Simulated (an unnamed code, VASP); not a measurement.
# How long does G₀W₀@PBE take for CsI?

The system is a crystal of composition CsI. A run at the G₀W₀@PBE level (2 atoms, 4×4×4 k mesh) took 3.3 min in the unnamed code, on one NVIDIA H100 GPU and 2 threads of an AMD EPYC 7R13 (Zen 3).

Cell: 2 atoms, space group F-43m, edges of 6.182 Å, angles of 60°, 83.51 Å³ per atom. Single points, run with the unnamed code. Settings: a 4×4×4 k mesh; no spin polarisation.

| Method | Basis | Gap (eV) | Pressure (GPa) | Wall time | Hardware | Notes |
| --- | --- | --- | --- | --- | --- | --- |
| PBE | PAW, 420 eV | 3.72 | 0.0 | 1.1 s | 2 threads, Arm Neoverse V2 | also forces and stress |
| r²SCAN | PAW, 500 eV | 4.29 | 0.0 | 2.8 s | 2 threads, Arm Neoverse V2 | also forces and stress |
| HSE06 | PAW, 420 eV | 4.64 | 0.0 | 86 s | 2 threads, Arm Neoverse V2 | also forces, stress and bands on a path |
| PBE0 | PAW, 420 eV | 5.35 | 0.0 | 90 s | 2 threads, Arm Neoverse V2 | also forces, stress and bands on a path |
| G₀W₀@HSE06 | PAW, 420 eV | 6.63 | – | 95 s | 1 × NVIDIA H100 + 2 threads, AMD EPYC 7R13 (Zen 3) | 915 empty bands; screening to 180 eV; contour deformation |
| G₀W₀@PBE | PAW, 420 eV | 6.23 | – | 3.3 min | 1 × NVIDIA H100 + 2 threads, AMD EPYC 7R13 (Zen 3) | 1776 empty bands; screening to 260 eV; contour deformation |
| G₀W₀@PBE0 | PAW, 420 eV | 6.85 | – | 1.9 min | 1 × NVIDIA H100 + 2 threads, AMD EPYC 7R13 (Zen 3) | 915 empty bands; screening to 180 eV; contour deformation |

No ratio to PBE is drawn for the higher levels, since the runs differ in hardware or settings. From PBE to HSE06 the gap goes from 3.72 to 4.64 eV. The 6.63 eV of G₀W₀@HSE06 is a quasiparticle gap; its starting point has 4.64 eV.

The cell is the same as above. Single points, run with VASP 6.6.1. Settings: no spin polarisation.

| Method | Basis | k mesh | Gap (eV) | Pressure (GPa) | Notes |
| --- | --- | --- | --- | --- | --- |
| PBE | PAW (Cs_sv, I), 500 eV | 4×4×4 | 3.72 | 0.0 | symmetry off |
| HSE06 | PAW (Cs_sv, I), 400 eV | 2×2×2 | 4.64 | 0.0 |  |
| G₀W₀@PBE | PAW (Cs_sv_GW, I_GW), 500 eV | 4×4×4 | 6.02 | – | 279 bands; screening to 80 eV; PRECFOCK = Fast |

The 6.02 eV of G₀W₀@PBE is a quasiparticle gap; its starting point has 3.71 eV.

Starting cell: 2 atoms, space group F-43m, edges of 6.047 Å, angles of 60°, 78.17 Å³ per atom. Relaxation of cell and atoms, run with the unnamed code. Settings: plane waves to 500 eV with PAW; a 6×6×6 k mesh; no spin polarisation. r²SCAN+rVV10 took 31 s on 2 threads of an Arm Neoverse V2. Result: relaxed volume 80.13 Å³/atom, gap 4.14 eV.

The r²SCAN+rVV10 run was launched with `dft run input.yaml --threads 2 --pin off --max-ram 2211MiB --backend cpu --events-out ev --progress --plain --runs-dir out`.

Each time is the wall time of a single run on a shared host, where other jobs can slow it. Other jobs may have used the GPU too. The times of the unnamed code are those of a development build of December 2026. Gaps are read on the k mesh, which can miss the band edges. Results belong to these settings; their convergence is not shown here.
